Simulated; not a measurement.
# The cost of calculations on Ca2ZnP2H4O10

The system is a periodic cell of composition Ca2ZnP2H4O10. A run at the r²SCAN level (19 atoms, 4×4×3 k mesh) finished in 72 s, on 1 thread of an Arm Neoverse V2. Every run below took under five minutes.

Cell: 19 atoms, space group P-1, edges of 5.565, 5.770 and 6.869 Å, angles of 107.4°, 97.3° and 109°, 10.15 Å³ per atom. Single points with forces, stress, populations and field gradients, run with an electronic-structure code. Settings: a 4×4×3 k mesh; no spin polarisation. Each run used 1 thread of an Arm Neoverse V2.

| Method | Basis | Gap (eV) | Pressure (GPa) | Largest force (eV/Å) | Wall time |
| --- | --- | --- | --- | --- | --- |
| PBE | PAW, 420 eV | 4.70 | 0.2 | 0.179 | 33 s |
| r²SCAN | PAW, 500 eV | 5.36 | −5.2 | 0.594 | 72 s |

No ratio is drawn from the two times, since the runs differ in settings.

The r²SCAN run was launched with `dft run input.yaml --threads 1 --pin off --max-ram 2560MiB --backend cpu --events-out ev --progress --plain --runs-dir out`.

Times are wall-clock times, each measured once on a shared host, where other jobs can slow it. The program was a development build of December 2026, and later builds may differ in speed. Gaps are read on the k mesh, which can miss the band edges. The results hold for the settings shown, and need not be converged.
